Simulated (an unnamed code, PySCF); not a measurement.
# C3H5NOS at 6 levels of theory: results, times and hardware

C3H5NOS (SMILES NC(=O)C1CS1) has 11 atoms, and is taken here as neutral and with spin multiplicity 1. A run at the CCSD(T)/def2-SVP level (113 basis functions) took 14 s in the unnamed code, on 2 threads of an Intel Xeon.

Neighbour distances include: C–S 1.80 to 1.81 Å, C–O 1.21 Å, C–N 1.35 Å, C–C 1.49 to 1.51 Å. NMR calculations, computed with PySCF 2.14.0 (with in-house routines). Settings: density fitting.
- OLYP (pcseg-1, 113 functions; also field gradients and a triplet excitation): mean C shielding 116.6 ppm, mean H shielding 28.28 ppm, HOMO–LUMO gap 4.32 eV
- BHandHLYP (pcSseg-1, 134 functions): mean C shielding 108.3 ppm, mean H shielding 28.30 ppm, HOMO–LUMO gap 9.02 eV
- PBE0 (aug-pcSseg-1, 208 functions; also field gradients): mean C shielding 107.5 ppm, mean H shielding 27.77 ppm, HOMO–LUMO gap 6.49 eV

No ratio to OLYP/pcseg-1 is drawn for BHandHLYP/pcSseg-1 or PBE0/aug-pcSseg-1, since the runs differ in hardware or settings.

Another geometry was used too. Neighbour distances include: C–S 1.82 to 1.84 Å, C–O 1.23 Å, C–N 1.36 Å, C–C 1.49 to 1.52 Å. Single points, computed with the unnamed code. Each one ran with 2 threads of an Intel Xeon.
- MP2 (def2-TZVPP, 267 functions; 10 frozen orbitals): 11 s; energy −644.56123 hartree, correlation energy −1.10285 hartree
- CCSD(T) (def2-SVP, 113 functions; 10 frozen orbitals): 14 s; energy −643.98960 hartree, correlation energy −0.95476 hartree

No cost ratio is given, since the runs differ in settings.

Neighbour distances include: C–S 1.80 to 1.81 Å, C–O 1.21 Å, C–N 1.35 Å, C–C 1.49 to 1.51 Å. Single point, run with the unnamed code. Settings: def2-SVP (113 functions); no search from other starts. r²SCAN-D4 took 1.6 s on 2 threads of an Intel Xeon. Result: energy −645.02678 hartree.

The CCSD(T)/def2-SVP run was launched with `dft run input.yaml --threads 2 --pin off --max-ram 4350MiB --events-out events.jsonl --progress --plain --runs-dir runs`.

Each time is the wall time of a single run on a host shared with other jobs, which makes it rough. The unnamed code was a development build of December 2026, and later builds may differ in speed. Unless noted, its times include a search for a lower state from other starts. The results hold for the settings shown, and need not be converged.
